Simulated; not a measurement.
C2H19AlOSi9: results and run times by method

C2H19AlOSi9 has 32 atoms, and is taken here as neutral and with spin multiplicity 1. A run at the CCSD(T)/def2-SVP level (264 basis functions) took 8.0 s, on one NVIDIA H100 GPU and 11 threads of an AMD EPYC 7R13 (Zen 3).

Neighbour distances include: Si–Si 2.35 to 2.39 Å, Si–O 1.65 Å, Al–O 1.72 Å, Al–C 1.95 Å. Single points, computed with an electronic-structure code. Each run used one NVIDIA H100 GPU and 11 threads of an AMD EPYC 7R13 (Zen 3).

Method     Basis                     Energy (hartree)  Dipole (D)  Wall time  Notes
LDA        def2-TZVPP                −2998.24696       1.97        4.5 s      also forces
PBE-D4     def2-TZVPP                −3009.44627       2.03        6.4 s      also forces
B97M-V     def2-TZVPP                −3010.36078       2.12        7.7 s      also forces
r²SCAN-D4  def2-TZVPP                −3010.75246       1.99        6.1 s      also forces
B3LYP-D4   def2-TZVPP                −3011.36230       1.93        6.2 s      also forces
PBE0-D4    def2-TZVPP                −3009.74390       1.96        7.0 s      also forces
ωB97M-V    def2-TZVPP                −3010.77311       1.91        9.9 s      also forces
PBE-QIDH   def2-TZVPP                −3008.81302       –           7.0 s
MP2        def2-TZVPP                −3006.04901       –           6.4 s
CCSD(T)    def2-SVP (264 functions)  −3004.75328       –           8.0 s

No ratio to PBE-D4/def2-TZVPP is drawn for the higher levels, because of different settings or a GPU on a shared host.

Times are wall-clock times, each measured once on a host shared with other jobs, which makes it rough. Other jobs may have used the GPU too. The program was a development build of December 2026, and later builds may differ in speed. Unless noted, its times include a search for a lower state from other starts. The results hold for the settings shown, and need not be converged.
